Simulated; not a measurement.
# The cost of calculations on AlGeHTeO

AlGeHTeO (SMILES [AlH][O][Ge][Te]) has 5 atoms, and is taken here as neutral and with spin multiplicity 3, which need not be its ground state. A run at the r²SCAN-D4/def2-SVP level (95 basis functions) needed 16 s, on 1 thread of an AMD EPYC (Zen 3). Every run below took under a minute.

Neighbour distances: Ge–Te 2.56 Å, Ge–O 1.81 Å, Al–O 1.67 Å, Al–H 1.59 Å. Single points, computed with an electronic-structure code. Settings: unrestricted. Each run used 1 thread of an AMD EPYC (Zen 3).

| Method | Basis | Energy (hartree) | Wall time | Notes |
| --- | --- | --- | --- | --- |
| r²SCAN-D4 | def2-SVP (95 functions) | −2662.94855 | 16 s | no search from other starts; core potential |
| HF | STO-3G (60 functions) | −8912.31990 | 50 s |  |

No cost ratio is given, since the runs differ in settings.

The r²SCAN-D4/def2-SVP run was launched with `dft run input.yaml --threads 1 --pin off --max-ram 2610MiB --events-out events.jsonl --progress --plain --runs-dir runs`.

Times are wall-clock times, each measured once on a shared host, where other jobs can slow it. The program was a development build of December 2026, and later builds may differ in speed. Unless noted, its times include a search for a lower state from other starts. The results hold for the settings shown, and need not be converged.
